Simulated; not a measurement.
# The cost of calculations on WCo

The system is a crystal of composition WCo. A run at the r²SCAN level (2 atoms, 16×16×12 k mesh) took 24 s, on 1 thread of an Arm Neoverse V1. Every run below took under a minute.

Cell: 2 atoms, space group P4/mmm, edges of 2.663, 2.663 and 3.710 Å, angles of 90°, 13.15 Å³ per atom. Single points with forces and stress, run with an electronic-structure code. Settings: a 16×16×12 k mesh. Each run used 1 thread of an Arm Neoverse V1.
- PBE (plane waves to 420 eV with PAW; spin-polarised; also populations): 58 s; no gap, pressure 0.0 GPa
- r²SCAN (plane waves to 500 eV with PAW; no spin polarisation): 24 s; no gap, pressure −6.8 GPa

No ratio is drawn from the two times, since the runs differ in settings.

The r²SCAN run was launched with `dft run input.yaml --threads 1 --pin off --max-ram 2560MiB --backend cpu --events-out ev --progress --plain --runs-dir out`.

Each time is the wall time of a single run on a host shared with other jobs, which makes it rough. The program was a development build of December 2026, and later builds may differ in speed. Some runs may not have reached the lowest state. The results hold for the settings shown, and need not be converged.
